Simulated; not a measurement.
# What PBE and RPA@PBE cost for TaPt5

TaPt5 has 6 atoms, and is taken here with a charge of −1 and with spin multiplicity 1. A run at the RPA@PBE/def2-TZVPD level (258 basis functions) took 1.9 min, on 4 threads of an Arm Neoverse V1, building on an earlier run. Every run below took under five minutes.

Neighbour distances: Pt–Pt 2.55 to 3.40 Å, Ta–Pt 2.29 to 3.44 Å. Single points, run with an electronic-structure code. Settings: def2-TZVPD (258 functions); no search from other starts; core potential; started from an earlier run. Each one ran with 4 threads of an Arm Neoverse V1.

| Method | Energy (hartree) | Correlation energy (hartree) | HOMO–LUMO gap (eV) | Wall time | Notes |
| --- | --- | --- | --- | --- | --- |
| PBE-D4 | −654.25865 | – | 0.23 | 11 s | also forces |
| revPBE-D4 | −654.48925 | – | 0.23 | 10 s |  |
| r²SCAN-D4 | −654.22672 | – | 0.29 | 19 s |  |
| HSE06-D4 | −653.83709 | – | 0.81 | 15 s |  |
| PBE0-D4 | −653.83286 | – | 1.50 | 22 s |  |
| ωB97M-V | −653.23716 | – | 4.83 | 3.4 min |  |
| MP2 | −651.28878 | −2.95345 | – | 1.7 min | no frozen orbitals |
| RPA@PBE | −651.77267 | −3.65625 | – | 1.9 min | no frozen orbitals |

No ratio to PBE-D4 is drawn for the higher levels, since the runs differ in settings.

The RPA@PBE run was launched with `dft run in.yaml --threads 4 --pin off --events-out ev --progress --plain --max-ram 4787MiB`.

Times are wall-clock times, each measured once on a shared host, where other jobs can slow it. The times of the program are those of a development build of December 2026. Results belong to these settings; their convergence is not shown here.
